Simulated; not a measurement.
# KTlO2: results and run times by method

The system is a crystal of composition KTlO2. A relaxation of cell and atoms at the r²SCAN+rVV10 level (8 atoms, 6×6×2 k mesh) finished in 30 s, on 4 threads of an Arm Neoverse V2.

Starting cell: 8 atoms, space group P6_3/mmc, edges of 4.036, 4.036 and 13.494 Å, angles of 90°, 90° and 120°, 23.80 Å³ per atom. Relaxation of cell and atoms, computed with an electronic-structure code. Settings: plane waves to 500 eV with PAW; a 6×6×2 k mesh; no spin polarisation. r²SCAN+rVV10 took 30 s on 4 threads of an Arm Neoverse V2. Result: relaxed volume 22.99 Å³/atom, gap 2.26 eV.

Starting cell: 8 atoms, space group P1, edges of 4.003, 4.017 and 13.579 Å, angles of 91.3°, 88.5° and 118.7°, 23.93 Å³ per atom. Relaxation of cell and atoms, computed with an electronic-structure code. Further output: fields on a grid. Settings: plane waves to 420 eV with PAW; a 6×6×2 k mesh; no spin polarisation. PBEsol took 3.1 min on 4 threads of an Arm Neoverse V2. Result: relaxed volume 15.72 Å³/atom, gap 0.97 eV.

The r²SCAN+rVV10 run was launched with `dft run input.yaml --threads 4 --pin off --max-ram 4608MiB --backend cpu --events-out ev --progress --plain --runs-dir out`.

Times are wall-clock times, each measured once on a shared host, where other jobs can slow it. The program was a development build of December 2026, and later builds may differ in speed. Gaps are read on the k mesh, which can miss the band edges. Results belong to these settings; their convergence is not shown here.
